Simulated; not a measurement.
# Si6Te at 9 levels of theory: results, times and hardware

Si6Te has 7 atoms, and is taken here with a charge of +1 and with spin multiplicity 2. A run at the CCSD(T)/def2-SVP level (134 basis functions) needed 53 s, on 4 threads of an Arm Neoverse V1, building on an earlier run. Every run below took under a minute.

Neighbour distances: Si–Te 2.66 to 2.74 Å, Si–Si 2.29 to 2.71 Å. Single points, run with an electronic-structure code. Settings: unrestricted; no search from other starts. Each one ran with 4 threads of an Arm Neoverse V1.

| Method | Basis | Energy (hartree) | Correlation energy (hartree) | Wall time | Notes |
| --- | --- | --- | --- | --- | --- |
| PBE-D4 | def2-TZVP (272 functions) | −2003.94645 | – | 11 s | core potential; started from an earlier run |
| r²SCAN-D4 | def2-TZVP (272 functions) | −2004.72964 | – | 28 s | core potential; started from an earlier run |
| HF | STO-3G (81 functions) | −8260.50199 | – | 2.8 s |  |
| HSE06-D4 | def2-TZVP (272 functions) | −2004.04869 | – | 22 s | core potential; started from an earlier run |
| PBE0-D4 | def2-TZVP (272 functions) | −2004.08652 | – | 38 s | core potential; started from an earlier run; also forces |
| r²SCANh-D4 | def2-TZVP (272 functions) | −2004.70260 | – | 50 s | core potential; started from an earlier run |
| MP2 | def2-TZVP (272 functions) | −2001.43669 | −1.13972 | 26 s | 34 frozen orbitals; core potential; started from an earlier run |
| RPA@PBE | def2-TZVP (272 functions) | −2001.87714 | −1.67236 | 19 s | 34 frozen orbitals; core potential; started from an earlier run |
| CCSD(T) | def2-SVP (134 functions) | −2000.42696 | −0.75548 | 53 s | 34 frozen orbitals; core potential; started from an earlier run |

No ratio to PBE-D4/def2-TZVP is drawn for the higher levels, because of different settings or a start from an earlier run. ⟨S²⟩ of the unrestricted determinant reaches 1.08, against 0.75 for a pure spin state.

The CCSD(T)/def2-SVP run was launched with `dft run in.yaml --threads 4 --pin off --events-out ev --progress --plain --max-ram 4787MiB`.

Each time is the wall time of a single run on a shared host, where other jobs can slow it. The times of the program are those of a development build of December 2026. Results belong to these settings; their convergence is not shown here.
